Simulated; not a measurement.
# CH7ClSSi2: results and run times by method

CH7ClSSi2 has 12 atoms, and is taken here with a charge of −1 and with spin multiplicity 2. A run at the B2PLYP/cc-pVDZ level (121 basis functions) took 28 s, on 4 threads of an Arm Neoverse V1. Every run below took under a minute.

Neighbour distances include: Si–Cl 2.06 Å, Si–S 2.12 to 2.15 Å, Si–C 1.86 Å, Si–H 1.48 to 1.49 Å. Single point with forces, computed with an electronic-structure code. Settings: cc-pVDZ (121 functions); unrestricted. B2PLYP (21 frozen orbitals) took 28 s on 4 threads of an Arm Neoverse V1. Result: energy −1479.12192 hartree.

Another geometry was used too. Neighbour distances include: Si–Cl 1.99 Å, Si–S 2.08 to 2.14 Å, Si–C 1.85 Å, Si–H 1.41 to 1.54 Å. The geometry need not be a minimum. Single point with forces, computed with an electronic-structure code. Settings: cc-pVTZ-DK (264 functions); restricted open-shell. HSE06 took 45 s on 4 threads of an Arm Neoverse V1. Result: energy −1482.93868 hartree.

The B2PLYP/cc-pVDZ run was launched with `dft run in.yaml --threads 4 --pin off --events-out ev --progress --plain --max-ram 10444MiB`.

Each time is the wall time of a single run on a shared host, where other jobs can slow it. The times of the program are those of a development build of December 2026. Unless noted, its times include a search for a lower state from other starts. Results belong to these settings; their convergence is not shown here.
